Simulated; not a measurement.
# C6H7N2O at 3 levels of theory: results, times and hardware

C6H7N2O (SMILES CC[n+]1cocc1C#N) has 16 atoms, and is taken here with a charge of +1 and with spin multiplicity 1. A run at the CCSD(T)/def2-SVP level (161 basis functions) finished in 29 s, on 4 threads of an Intel Xeon Platinum 8375C (Ice Lake). Every run below took under a minute.

Neighbour distances: C–O 1.31 to 1.36 Å, C–N 1.16 to 1.49 Å, C–C 1.36 to 1.52 Å, C–H 1.09 to 1.10 Å. Single points, run with an electronic-structure code. Hardware for each run: 4 threads of an Intel Xeon Platinum 8375C (Ice Lake).
- MP2 (def2-TZVPP, 377 functions; 9 frozen orbitals): 10 s; energy −416.48827 hartree, correlation energy −1.56281 hartree
- CCSD(T) (def2-SVP, 161 functions; 9 frozen orbitals): 29 s; energy −415.83796 hartree, correlation energy −1.38453 hartree

No ratio is drawn from the two times, since the runs differ in settings.

Another geometry was used too. Neighbour distances: C–O 1.30 to 1.34 Å, C–N 1.14 to 1.45 Å, C–C 1.37 to 1.53 Å, C–H 1.07 to 1.09 Å. Single point, computed with an electronic-structure code. Settings: def2-SVP (161 functions); no search from other starts. r²SCAN-D4 took 1.4 s on 4 threads of an Intel Xeon Platinum 8375C (Ice Lake). Result: energy −416.73261 hartree.

The CCSD(T)/def2-SVP run was launched with `dft run input.yaml --threads 4 --pin off --max-ram 7830MiB --events-out events.jsonl --progress --plain --runs-dir runs`.

Each time is the wall time of a single run on a shared host, where other jobs can slow it. The times of the program are those of a development build of December 2026. Unless noted, its times include a search for a lower state from other starts. Results belong to these settings; their convergence is not shown here.
